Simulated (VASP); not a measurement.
# The cost of calculations on PbSi47

The system is a supercell of composition PbSi47 with a charge of −2 per cell. A run at the r²SCAN level (48 atoms, 2×3×2 k mesh) finished in 5.5 min in VASP, on one NVIDIA H100 GPU and 4 MPI ranks on an AMD EPYC 7R13 (Zen 3). Every run below took under ten minutes.

Cell: 48 atoms, edges of 11.384, 7.590 and 12.710 Å, angles of 90°, 90° and 120°, 19.81 Å³ per atom. Single points with forces and stress, computed with VASP 6.6.1. Settings: a 2×3×2 k mesh; no spin polarisation.
- PBE (plane waves to 520 eV with PAW (Pb_d, Si); also fields on a grid): 1.9 min on one NVIDIA H100 GPU and 1 MPI rank on an AMD EPYC 7R13 (Zen 3); no gap, largest force 0.036 eV/Å
- r²SCAN (plane waves to 440 eV with PAW (Pb_d, Si); also field gradients): 5.5 min on one NVIDIA H100 GPU and 4 MPI ranks on an AMD EPYC 7R13 (Zen 3); no gap, largest force 0.137 eV/Å

No cost ratio is given, since the runs differ in hardware and settings. The time of r²SCAN includes a first step with PBE, which took 2.3 min. A busy host probably lengthened the run of r²SCAN.

Each step of the r²SCAN run was launched with `mpirun -np 4 vasp_std > vasp.out`.

Each time is the wall time of a single run on a host shared with other jobs, which makes it rough. Other jobs may have used the GPU too. Results belong to these settings; their convergence is not shown here.
